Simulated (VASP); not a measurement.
# Timings for SnSi7: PBEsol and HSE06

The system is a periodic cell of composition SnSi7. A run at the HSE06 level (64 atoms, 1×1×1 k mesh) finished in 3.1 min in VASP, on one NVIDIA H100 GPU and 1 MPI rank on an Intel Xeon Platinum 8481C (Sapphire Rapids).

Cell: 64 atoms, space group P1, edges of 11.147 Å, angles of 90°, 21.64 Å³ per atom. Single points with forces and stress, run with VASP 6.6.1. Settings: plane waves to 520 eV with PAW (Si, Sn_d); no spin polarisation.
- PBEsol (1×1×1 shifted mesh): 12 min with 1 MPI rank on an AMD EPYC 7R43 (Zen 3); gap 1.34 eV, pressure 0.0 GPa, largest force 0.023 eV/Å
- HSE06 (1×1×1 mesh; PRECFOCK = Fast): 3.1 min on one NVIDIA H100 GPU and 1 MPI rank on an Intel Xeon Platinum 8481C (Sapphire Rapids); gap 1.08 eV, pressure 0.4 GPa, largest force 0.058 eV/Å

No cost ratio is given, since the runs differ in hardware and settings. The time of HSE06 includes a first step with PBE, which took 40 s.

Each step of the HSE06 run was launched with `mpirun -np 1 vasp_gam > vasp.out`.

Times are wall-clock times, each measured once on a shared host, where other jobs can slow it. Other jobs may have used the GPU too. Gaps are read on the k mesh, which can miss the band edges. Results belong to these settings; their convergence is not shown here.
